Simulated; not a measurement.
# What r²SCAN and CCSD(T) cost for C3H6N2OSi

C3H6N2OSi (SMILES On1cncc1[SiH3]) has 13 atoms, and is taken here as neutral and with spin multiplicity 1. A run at the CCSD(T)/def2-SVP level (132 basis functions) took 29 s, on 2 threads of an Intel Xeon Platinum 8259CL (Cascade Lake). Every run below took under a minute.

Neighbour distances include: Si–C 1.87 Å, N–O 1.37 Å, C–N 1.32 to 1.38 Å, C–C 1.39 Å. Single points, computed with an electronic-structure code. Each one ran with 2 threads of an Intel Xeon Platinum 8259CL (Cascade Lake).

| Method | Basis | Energy (hartree) | Correlation energy (hartree) | Wall time | Notes |
| --- | --- | --- | --- | --- | --- |
| MP2 | def2-TZVPP (312 functions) | −591.07632 | −1.23852 | 15 s | 11 frozen orbitals |
| CCSD(T) | def2-SVP (132 functions) | −590.47521 | −1.08641 | 29 s | 11 frozen orbitals |

No cost ratio is given, since the runs differ in settings.

Another geometry was used too. Neighbour distances include: Si–C 1.87 Å, N–O 1.38 Å, C–N 1.31 to 1.37 Å, C–C 1.38 Å. Single point, computed with an electronic-structure code. Settings: def2-SVP (132 functions); no search from other starts. r²SCAN-D4 took 2.8 s on 2 threads of an Intel Xeon Platinum 8259CL (Cascade Lake). Result: energy −591.57047 hartree, HOMO–LUMO gap 5.36 eV.

The CCSD(T)/def2-SVP run was launched with `dft run input.yaml --threads 2 --pin off --max-ram 5220MiB --events-out events.jsonl --progress --plain --runs-dir runs`.

Each time is the wall time of a single run on a shared host, where other jobs can slow it. The times of the program are those of a development build of December 2026. Unless noted, its times include a search for a lower state from other starts. The results hold for the settings shown, and need not be converged.
